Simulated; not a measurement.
# What HF and B3LYP cost for CH5FSeSi

CH5FSeSi has 9 atoms, and is taken here with a charge of +1 and with spin multiplicity 2. A run at the B3LYP/6-31G* level (94 basis functions) took 26 s, on 1 thread of an Arm Neoverse V1. Every run below took under a minute.

Neighbour distances include: Si–Se 2.27 Å, Si–F 1.60 Å, Si–C 1.85 Å, Se–H 1.47 Å. Single points, computed with an electronic-structure code. Settings: unrestricted. Hardware for each run: 1 thread of an Arm Neoverse V1.

| Method | Basis | Energy (hartree) | Wall time |
| --- | --- | --- | --- |
| HF | STO-3G (42 functions) | −2797.34411 | 0.97 s |
| B3LYP | 6-31G* (94 functions) | −2831.49533 | 26 s |

No ratio is drawn from the two times, since the runs differ in settings.

The B3LYP/6-31G* run was launched with `dft run run.yaml --threads 1 --pin off --max-ram 2610MiB --events-out events.jsonl --progress --plain --runs-dir runs`.

Times are wall-clock times, each measured once on a host shared with other jobs, which makes it rough. The program was a development build of December 2026, and later builds may differ in speed. Unless noted, its times include a search for a lower state from other starts. The results hold for the settings shown, and need not be converged.
